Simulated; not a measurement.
# How long does CCSD(T) take for Na2Li?

Na2Li has 3 atoms, and is taken here as neutral and with spin multiplicity 4, which need not be its ground state. A run at the CCSD(T)/def2-TZVPP level (83 basis functions) finished in 3.0 s, on 4 threads of an Arm Neoverse V1, building on an earlier run. Every run below took under ten seconds.

Neighbour distances: Na–Na 4.15 Å. No bond of normal length joins Li and Na2, which come within 3.79 Å. Single points, run with an electronic-structure code. Settings: unrestricted; no search from other starts. Hardware for each run: 4 threads of an Arm Neoverse V1.

| Method | Basis | Energy (hartree) | Correlation energy (hartree) | Wall time | Notes |
| --- | --- | --- | --- | --- | --- |
| PBE | def2-TZVP (78 functions) | −331.78986 | – | 0.80 s | started from an earlier run |
| revPBE | def2-TZVP (78 functions) | −331.96512 | – | 0.80 s | started from an earlier run |
| r²SCAN | def2-TZVP (78 functions) | −331.97840 | – | 2.1 s | started from an earlier run |
| HF | STO-3G (23 functions) | −326.87058 | – | 0.10 s |  |
| BHLYP | def2-TZVP (78 functions) | −332.01710 | – | 0.95 s | started from an earlier run |
| HSE06 | def2-TZVP (78 functions) | −331.81246 | – | 1.0 s | started from an earlier run |
| r²SCAN0 | def2-TZVP (78 functions) | −331.96319 | – | 2.2 s | started from an earlier run |
| MP2 | def2-TZVP (78 functions) | −331.49473 | −0.36369 | 0.35 s | 2 frozen orbitals; started from an earlier run |
| RPA@PBE | def2-TZVP (78 functions) | −331.72317 | −0.60290 | 1.1 s | 2 frozen orbitals; started from an earlier run |
| CCSD(T) | def2-TZVPP (83 functions) | −331.51958 | −0.38821 | 3.0 s | 2 frozen orbitals; started from an earlier run |

No ratio to PBE/def2-TZVP is drawn for the higher levels, because of different settings or a start from an earlier run.

The CCSD(T)/def2-TZVPP run was launched with `dft run in.yaml --threads 4 --pin off --events-out ev --progress --plain --max-ram 3916MiB`.

Times are wall-clock times, each measured once on a shared host, where other jobs can slow it. The program was a development build of December 2026, and later builds may differ in speed. Results belong to these settings; their convergence is not shown here.
